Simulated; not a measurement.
# TiMo17HS36 at 3 levels of theory: results, times and hardware

The system is a supercell of composition TiMo17HS36 with a charge of −1 per cell. A run at the HSE06 level (55 atoms, 1×1×1 shifted k mesh) needed 15 s, on one NVIDIA H100 GPU and 2 threads of an AMD EPYC 7R13 (Zen 3), building on an earlier run. Every run below took under a minute.

Cell: 55 atoms, edges of 9.367, 9.367 and 12.083 Å, angles of 90°, 90° and 120°, 16.69 Å³ per atom. Single points with forces, run with an electronic-structure code. Settings: a 1×1×1 shifted k mesh; no spin polarisation. Each one ran with one NVIDIA H100 GPU and 2 threads of an AMD EPYC 7R13 (Zen 3).

| Method | Basis | Gap (eV) | Largest force (eV/Å) | Wall time | Notes |
| --- | --- | --- | --- | --- | --- |
| PBE | PAW (an earlier set), 550 eV | 1.20 | 0.015 | 2.9 s |  |
| r²SCAN | PAW (an earlier set), 500 eV | 1.30 | 0.335 | 4.9 s |  |
| HSE06 | PAW (an earlier set), 420 eV | – | 0.585 | 15 s | started from an earlier run; also populations and analysis of states |

No ratio to PBE is drawn for r²SCAN or HSE06, since the runs differ in settings. At one k point in this cell, the results of HSE06 may be off.

Each time is the wall time of a single run on a host shared with other jobs, which makes it rough. Other jobs may have used the GPU too. The program was a development build of December 2026, and later builds may differ in speed. Gaps lie between the cell's highest filled and lowest empty level on the k mesh. The 1×1×1 mesh is coarse, and a denser one would cost more. The results hold for the settings shown, and need not be converged.
